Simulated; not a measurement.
# The cost of calculations on Mo2Se2S

The system is a crystal of composition Mo2Se2S. A run at the r²SCAN level (10 atoms, 6×10×4 k mesh) needed 45 s, on 1 thread of an AMD EPYC 9R45 (Zen 5).

Cell: 10 atoms, space group P2_1/m, edges of 6.356, 3.307 and 9.058 Å, angles of 90°, 102.6° and 90°, 18.58 Å³ per atom. Single points with forces and stress, computed with an electronic-structure code. Settings: a 6×10×4 k mesh; no spin polarisation. Each one ran with 1 thread of an AMD EPYC 9R45 (Zen 5).

| Method | Basis | Gap (eV) | Pressure (GPa) | Largest force (eV/Å) | Wall time | Notes |
| --- | --- | --- | --- | --- | --- | --- |
| PBE | PAW, 420 eV | none | 0.0 | 0.005 | 2.5 min | also bands on a path, DOS, Bader charges, populations and fields on a grid |
| r²SCAN | PAW, 500 eV | none | −1.4 | 0.370 | 45 s |  |

No ratio is drawn from the two times, since the runs differ in settings.

The r²SCAN run was launched with `dft run input.yaml --threads 1 --pin off --max-ram 2560MiB --backend cpu --events-out ev --progress --plain --runs-dir out`.

Each time is the wall time of a single run on a shared host, where other jobs can slow it. The times of the program are those of a development build of December 2026. Results belong to these settings; their convergence is not shown here.
